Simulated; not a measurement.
The cost of calculations on GaHBrF

GaHBrF (SMILES [F][GaH][Br]) has 4 atoms, and is taken here as neutral and with spin multiplicity 3, which need not be its ground state. A run at the CCSD(T)/cc-pVDZ level (73 basis functions) needed 2.0 min, on 1 thread of an Arm Neoverse V2. Every run below took under five minutes.

Neighbour distances: Ga–Br 2.27 Å, Ga–F 1.75 Å, Ga–H 1.54 Å. Single points, computed with an electronic-structure code. Settings: cc-pVDZ (73 functions); unrestricted. Each run used 1 thread of an Arm Neoverse V2.

Method   Energy (hartree)  Correlation energy (hartree)  Wall time  Notes
PBE      −4598.50672       –                             41 s
revPBE   −4598.88429       –                             41 s
r²SCAN   −4599.21088       –                             92 s
HF       −4595.50749       –                             32 s
B3LYP    −4599.34728       –                             70 s
HSE06    −4598.62444       –                             45 s
PBE0     −4598.62365       –                             39 s
B2PLYP   −4598.35036       –                             51 s       19 frozen orbitals
MP2      −4595.88209       −0.37460                      37 s       19 frozen orbitals
RPA@PBE  −4596.10536       −0.68082                      45 s       19 frozen orbitals
CCSD(T)  −4595.91645       −0.40896                      2.0 min    19 frozen orbitals

No ratio to PBE is drawn for the higher levels, because of different settings or searches for a lower state. MP2 gives 92 % of the correlation energy of CCSD(T).

The CCSD(T) run was launched with:
    dft run molecule.yaml --threads 1 --pin off --max-ram 2610MiB --events-out events.jsonl --progress --plain --runs-dir runs

Each time is the wall time of a single run on a host shared with other jobs, which makes it rough. The program was a development build of December 2026, and later builds may differ in speed. Unless noted, its times include a search for a lower state from other starts. The results hold for the settings shown, and need not be converged.
